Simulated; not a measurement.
# CH4BCaF at 3 levels of theory: results, times and hardware

CH4BCaF (SMILES C[BH][Ca][F]) has 8 atoms, and is taken here as neutral and with spin multiplicity 1. A run at the CCSD(T)/def2-TZVP level (153 basis functions) finished in 31 s, on 2 threads of an Arm Neoverse V2. Every run below took under a minute.

Neighbour distances include: Ca–F 1.87 Å, Ca–B 2.29 Å, B–C 1.57 Å, C–H 1.09 to 1.10 Å. Single points, computed with an electronic-structure code. Hardware for each run: 2 threads of an Arm Neoverse V2.
- r²SCAN-D4 (def2-SVP, 86 functions; no search from other starts): 1.2 s; energy −842.44905 hartree
- HF (STO-3G, 32 functions): 0.12 s; energy −831.91844 hartree

No ratio is drawn from the two times, since the runs differ in settings.

Another geometry was used too. Neighbour distances include: Ca–F 1.96 Å, Ca–B 2.68 Å, B–C 1.57 Å, C–H 1.11 to 1.12 Å. Single point, run with an electronic-structure code. Settings: def2-TZVP (153 functions). CCSD(T) (8 frozen orbitals) took 31 s on 2 threads of an Arm Neoverse V2. Result: energy −841.95901 hartree, correlation energy −0.80337 hartree.

The CCSD(T)/def2-TZVP run was launched with `dft run input.yaml --threads 2 --pin off --max-ram 4350MiB --events-out events.jsonl --progress --plain --runs-dir runs`.

Each time is the wall time of a single run on a shared host, where other jobs can slow it. The times of the program are those of a development build of December 2026. Unless noted, its times include a search for a lower state from other starts. The results hold for the settings shown, and need not be converged.
